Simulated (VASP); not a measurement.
# How long does r²SCAN take for NdZn5?

The system is a crystal of composition NdZn5. A run at the r²SCAN level (6 atoms, 4×4×5 k mesh) needed 29 min in VASP, with 1 MPI rank on an Intel Xeon.

Cell: 6 atoms, space group P6/mmm, edges of 5.404, 5.404 and 4.243 Å, angles of 90°, 90° and 120°, 17.88 Å³ per atom. Single points with forces, stress and populations, run with VASP 6.6.1. Settings: a 4×4×5 k mesh; spin-polarised.

| Method | Basis | Gap (eV) | Pressure (GPa) | Net moment (μB) | Wall time | Hardware |
| --- | --- | --- | --- | --- | --- | --- |
| PBE | PAW (Nd, Zn), 600 eV | none | 0.7 | 3.66 | 7.3 min | 1 MPI rank, Intel Xeon Platinum 8488C (Sapphire Rapids) |
| r²SCAN | PAW (Nd, Zn), 800 eV | none | −1.4 | 3.81 | 29 min | 1 MPI rank, Intel Xeon |

No ratio is drawn from the two times, since the runs differ in hardware and settings. The time of r²SCAN includes a first step with PBE, which took 9.1 min.

Each step of the r²SCAN run was launched with `mpirun -np 1 vasp_std > vasp.out`.

Times are wall-clock times, each measured once on a shared host, where other jobs can slow it. Some runs may not have reached the lowest state. Results belong to these settings; their convergence is not shown here.
